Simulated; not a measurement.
# How long does r²SCAN take for C4H8OSi2?

C4H8OSi2 (SMILES OC1=CC=C[SiH]1[SiH3]) has 15 atoms, and is taken here as neutral and with spin multiplicity 1. A run at the r²SCAN-D4/def2-SVP level (146 basis functions) needed 5.1 s, on 2 threads of an Arm Neoverse V1. Every run below took under ten seconds.

Neighbour distances include: Si–Si 2.31 Å, Si–C 1.88 to 1.91 Å, C–O 1.36 Å, C–C 1.34 to 1.44 Å. Single points, computed with an electronic-structure code. Each one ran with 2 threads of an Arm Neoverse V1.

| Method | Basis | Energy (hartree) | HOMO–LUMO gap (eV) | Wall time | Notes |
| --- | --- | --- | --- | --- | --- |
| r²SCAN-D4 | def2-SVP (146 functions) | −810.86157 | 3.12 | 5.1 s | no search from other starts |
| HF | STO-3G (51 functions) | −799.28422 | – | 0.36 s |  |

No cost ratio is given, since the runs differ in settings.

The r²SCAN-D4/def2-SVP run was launched with `dft run input.yaml --threads 2 --pin off --max-ram 5220MiB --events-out events.jsonl --progress --plain --runs-dir runs`.

Times are wall-clock times, each measured once on a host shared with other jobs, which makes it rough. The program was a development build of December 2026, and later builds may differ in speed. Unless noted, its times include a search for a lower state from other starts. The results hold for the settings shown, and need not be converged.
